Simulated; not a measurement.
How long does CCSD(T) take for GaSnPH6?

GaSnPH6 (SMILES [PH2][SnH2][GaH2]) has 9 atoms, and is taken here as neutral and with spin multiplicity 1. A run at the CCSD(T)/def2-TZVPP level (224 basis functions) finished in 72 s, on 4 threads of an Intel Xeon Platinum 8488C (Sapphire Rapids). Every run below took under five minutes.

Neighbour distances include: Ga–Sn 2.62 Å, Sn–P 2.52 Å, Sn–H 1.71 to 1.72 Å, Ga–H 1.57 Å. Single points, computed with an electronic-structure code. Settings: core potential. Each run used 4 threads of an Intel Xeon Platinum 8488C (Sapphire Rapids).

Method        Basis                       Energy (hartree)  Correlation energy (hartree)  HOMO–LUMO gap (eV)  Dipole (D)  Wall time  Notes
LDA           def2-TZVPP (224 functions)  −2479.42229       –                             3.00                –           0.85 s
revPBE-D4     def2-TZVPP (224 functions)  −2483.96743       –                             3.17                –           1.2 s
B97M-V        def2-TZVPP (224 functions)  −2483.65857       –                             3.39                –           4.4 s
r²SCAN-D4     def2-TZVPP (224 functions)  −2484.15010       –                             3.54                0.84        2.5 s      also forces
CAM-B3LYP-D4  def2-TZVPP (224 functions)  −2484.21868       –                             6.89                –           2.9 s
HSE06-D4      def2-TZVPP (224 functions)  −2483.72282       –                             4.09                –           2.5 s
PBE0-D4       def2-TZVPP (224 functions)  −2483.73323       –                             4.84                –           1.9 s
B2PLYP        def2-TZVPP (224 functions)  −2483.39843       –                             –                   –           3.7 s      18 frozen orbitals
MP2           def2-QZVPP (421 functions)  −2482.07766       −1.19788                      –                   –           14 s       18 frozen orbitals
RPA@PBE       def2-TZVPP (224 functions)  −2481.93400       −1.17302                      –                   –           4.1 s      18 frozen orbitals
CCSD(T)       def2-TZVPP (224 functions)  −2481.61237       −0.78466                      –                   –           72 s       18 frozen orbitals

With matching settings and hardware, B2PLYP/def2-TZVPP took about 2.9 times as long as revPBE-D4/def2-TZVPP, RPA@PBE/def2-TZVPP about 3.3 times and CCSD(T)/def2-TZVPP about 57 times. No ratio to revPBE-D4/def2-TZVPP is drawn for r²SCAN-D4/def2-TZVPP or MP2/def2-QZVPP, since the runs differ in settings.

The CCSD(T)/def2-TZVPP run was launched with:
    dft run in.yaml --threads 4 --pin off --events-out ev --progress --plain --max-ram 10444MiB

Each time is the wall time of a single run on a host shared with other jobs, which makes it rough. The program was a development build of December 2026, and later builds may differ in speed. Unless noted, its times include a search for a lower state from other starts. The results hold for the settings shown, and need not be converged.
